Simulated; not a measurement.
# C3H3ClO: results and run times by method

C3H3ClO (SMILES C=C=C(O)Cl) has 8 atoms, and is taken here as neutral and with spin multiplicity 1. A run at the CCSD(T)/def2-TZVPP level (208 basis functions) finished in 1.8 min, on 2 threads of an Arm Neoverse V1. Every run below took under five minutes.

Neighbour distances include: C–Cl 1.74 Å, C–O 1.35 Å, C–C 1.30 Å, O–H 0.96 Å. Single points, run with an electronic-structure code. Each one ran with 2 threads of an Arm Neoverse V1.

| Method | Basis | Energy (hartree) | Correlation energy (hartree) | HOMO–LUMO gap (eV) | Dipole (D) | Wall time | Notes |
| --- | --- | --- | --- | --- | --- | --- | --- |
| LDA | def2-TZVPP (208 functions) | −648.47655 | – | 3.73 | – | 1.4 s |  |
| revPBE-D4 | def2-TZVPP (208 functions) | −651.44812 | – | 3.84 | – | 2.6 s |  |
| B97M-V | def2-TZVPP (208 functions) | −651.42387 | – | 4.39 | – | 11 s |  |
| r²SCAN-D4 | def2-TZVPP (208 functions) | −651.42802 | – | 4.23 | 0.71 | 6.0 s | also forces |
| HSE06-D4 | def2-TZVPP (208 functions) | −651.17763 | – | 5.26 | – | 3.6 s |  |
| PBE0-D4 | def2-TZVPP (208 functions) | −651.19524 | – | 6.04 | – | 3.4 s |  |
| r²SCANh-D4 | def2-TZVPP (208 functions) | −651.41431 | – | 5.05 | – | 6.0 s |  |
| B2PLYP | def2-TZVPP (208 functions) | −651.28061 | – | – | – | 6.5 s | 9 frozen orbitals |
| MP2 | def2-QZVPP (388 functions) | −650.70132 | −0.96152 | – | – | 24 s | 9 frozen orbitals |
| RPA@PBE | def2-TZVPP (208 functions) | −651.07852 | −1.41494 | – | – | 6.0 s | 9 frozen orbitals |
| CCSD(T) | def2-TZVPP (208 functions) | −650.68652 | −0.96780 | – | – | 1.8 min | 9 frozen orbitals |

At the same numerical settings on the same kind of machine, B2PLYP/def2-TZVPP took about 4.5 times as long as LDA/def2-TZVPP, RPA@PBE/def2-TZVPP about 4.1 times and CCSD(T)/def2-TZVPP about 74 times. No ratio to LDA/def2-TZVPP is drawn for r²SCAN-D4/def2-TZVPP or MP2/def2-QZVPP, since the runs differ in settings.

The CCSD(T)/def2-TZVPP run was launched with `dft run in.yaml --threads 2 --pin off --events-out ev --progress --plain --max-ram 4352MiB`.

Times are wall-clock times, each measured once on a shared host, where other jobs can slow it. The times of the program are those of a development build of December 2026. Unless noted, its times include a search for a lower state from other starts. The results hold for the settings shown, and need not be converged.
